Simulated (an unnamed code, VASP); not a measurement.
# The cost of calculations on Rb3GaBr6

The system is a periodic cell of composition Rb3GaBr6. A run at the r²SCAN level (10 atoms, 4×4×4 k mesh) finished in 13 s in the unnamed code, on 2 threads of an Arm Neoverse V2.

Cell: 10 atoms, edges of 7.788, 8.021 and 8.034 Å, angles of 58.4°, 60.9° and 61.1°, 35.54 Å³ per atom. Single points with forces and stress, computed with VASP 6.6.1. Settings: plane waves to 500 eV with PAW (Br, Ga_d, Rb_sv); a 4×4×4 k mesh; no spin polarisation. Each run used 1 MPI rank on an Intel Xeon.

| Method | Gap (eV) | Pressure (GPa) | Largest force (eV/Å) | Notes |
| --- | --- | --- | --- | --- |
| PBEsol | 2.39 | 0.0 | 0.008 |  |
| RPBE | 2.60 | 2.9 | 0.251 | also fields on a grid |

Another cell: 10 atoms, space group Fm-3m, edges of 8.209 Å, angles of 60°, 39.12 Å³ per atom. Single point with forces, stress and populations, computed with the unnamed code. Settings: plane waves to 500 eV with PAW; a 4×4×4 k mesh; no spin polarisation. r²SCAN took 13 s on 2 threads of an Arm Neoverse V2. Result: gap 1.98 eV, pressure −1.7 GPa, largest force 1.112 eV/Å.

The forces show that the atoms are well away from equilibrium.

The r²SCAN run was launched with `dft run input.yaml --threads 2 --pin off --max-ram 3584MiB --backend cpu --events-out ev --progress --plain --runs-dir out`.

Each time is the wall time of a single run on a shared host, where other jobs can slow it. The unnamed code was a development build of December 2026, and later builds may differ in speed. Gaps are read on the k mesh, which can miss the band edges. Results belong to these settings; their convergence is not shown here.
